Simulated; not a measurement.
How long does r²SCAN take for CAlBCl2?

CAlBCl2 (SMILES [Cl][Al-]1([Cl])[B]=[C+]1) has 5 atoms, and is taken here as neutral and with spin multiplicity 1. A run at the r²SCAN-D4/def2-SVP level (82 basis functions) took 7.0 s, on 1 thread of an Intel Xeon at 2.5 GHz (Skylake/Cascade Lake).

Neighbour distances: Al–Cl 2.04 Å, Al–C 1.98 Å, Al–B 2.32 Å, B–C 1.33 Å. Single points, computed with an electronic-structure code. Hardware for each run: 1 thread of an Intel Xeon at 2.5 GHz (Skylake/Cascade Lake).

Method     Basis                    Energy (hartree)  Wall time  Notes
r²SCAN-D4  def2-SVP (82 functions)  −1225.17476       7.0 s      no search from other starts
HF         STO-3G (37 functions)    −1209.86056       1.8 s

No ratio is drawn from the two times, since the runs differ in settings. A busy host probably lengthened the run of r²SCAN-D4/def2-SVP.

The r²SCAN-D4/def2-SVP run was launched with:
    dft run input.yaml --threads 1 --pin off --max-ram 2610MiB --events-out events.jsonl --progress --plain --runs-dir runs

Times are wall-clock times, each measured once on a host shared with other jobs, which makes it rough. The program was a development build of December 2026, and later builds may differ in speed. Unless noted, its times include a search for a lower state from other starts. The results hold for the settings shown, and need not be converged.
